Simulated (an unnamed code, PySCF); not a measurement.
# What CCSD(T) cost for C4H3F3S

C4H3F3S (SMILES C#CC(S)C(F)(F)F) has 11 atoms, and is taken here as neutral and with spin multiplicity 1. A run at the CCSD(T)/def2-SVP level (131 basis functions) took 17 s in the unnamed code, on 2 threads of an Intel Xeon 6975P-C (Granite Rapids).

Neighbour distances include: C–S 1.84 Å, C–F 1.34 Å, C–C 1.20 to 1.53 Å, S–H 1.33 Å. NMR calculations, run with PySCF 2.14.0 (with in-house routines). Settings: density fitting. Each run used 1 thread of an AMD EPYC 9R45 (Zen 5).
- KT2 (pcSseg-1, 158 functions; continuum solvent, cyclohexane; also field gradients and a triplet excitation): mean C shielding 103.9 ppm, mean H shielding 28.44 ppm, HOMO–LUMO gap 4.84 eV
- B97-2 (aug-cc-pVDZ, 215 functions): mean C shielding 117.6 ppm, mean H shielding 29.07 ppm, HOMO–LUMO gap 6.62 eV
- PBE0 (pcSseg-1, 158 functions; also field gradients): mean C shielding 101.9 ppm, mean H shielding 28.80 ppm, HOMO–LUMO gap 7.09 eV

No ratio to KT2/pcSseg-1 is drawn for B97-2/aug-cc-pVDZ or PBE0/pcSseg-1, since the runs differ in settings.

Another geometry was used too. Neighbour distances include: C–S 1.85 Å, C–F 1.34 Å, C–C 1.21 to 1.54 Å, S–H 1.35 Å. Single points, computed with the unnamed code. Each run used 2 threads of an Intel Xeon 6975P-C (Granite Rapids).
- MP2 (def2-TZVPP, 301 functions; 12 frozen orbitals): 9.9 s; energy −850.74621 hartree, correlation energy −1.54053 hartree
- CCSD(T) (def2-SVP, 131 functions; 12 frozen orbitals): 17 s; energy −849.79569 hartree, correlation energy −1.27471 hartree

No ratio is drawn from the two times, since the runs differ in settings.

Neighbour distances include: C–S 1.84 Å, C–F 1.34 Å, C–C 1.20 to 1.53 Å, S–H 1.33 Å. Single point, run with the unnamed code. Settings: def2-SVP (131 functions); no search from other starts. r²SCAN-D4 took 1.9 s on 2 threads of an Intel Xeon 6975P-C (Granite Rapids). Result: energy −851.17331 hartree, HOMO–LUMO gap 5.35 eV.

The CCSD(T)/def2-SVP run was launched with `dft run input.yaml --threads 2 --pin off --max-ram 5220MiB --events-out events.jsonl --progress --plain --runs-dir runs`.

Each time is the wall time of a single run on a host shared with other jobs, which makes it rough. The times of the unnamed code are those of a development build of December 2026. Unless noted, its times include a search for a lower state from other starts. The results hold for the settings shown, and need not be converged.
